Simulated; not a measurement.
# Pd2Zn at 2 levels of theory: results, times and hardware

The system is a crystal of composition Pd2Zn. A relaxation of cell and atoms at the r²SCAN level (12 atoms, 8×10×6 k mesh) needed 11 min, on 1 thread of a virtual AMD Turin (Zen 5).

Starting cell: 12 atoms, space group Pnma, edges of 5.358, 4.166 and 7.750 Å, angles of 90°, 14.41 Å³ per atom. Relaxations of cell and atoms, computed with an electronic-structure code. Settings: no spin polarisation.
- PBE (plane waves to 420 eV with PAW; 4×4×2 mesh): 27 s on 4 threads of an Arm Neoverse V1; relaxed volume 14.80 Å³/atom, no gap
- r²SCAN (plane waves to 500 eV with PAW; 8×10×6 mesh): 11 min on 1 thread of a virtual AMD Turin (Zen 5); relaxed volume 14.32 Å³/atom, no gap

No cost ratio is given, since the runs differ in hardware and settings.

The r²SCAN run was launched with `dft run input.yaml --threads 1 --pin off --max-ram 3072MiB --backend cpu --events-out ev --progress --plain --runs-dir out`.

Each time is the wall time of a single run on a shared host, where other jobs can slow it. The program was a development build of December 2026, and later builds may differ in speed. The results hold for the settings shown, and need not be converged.
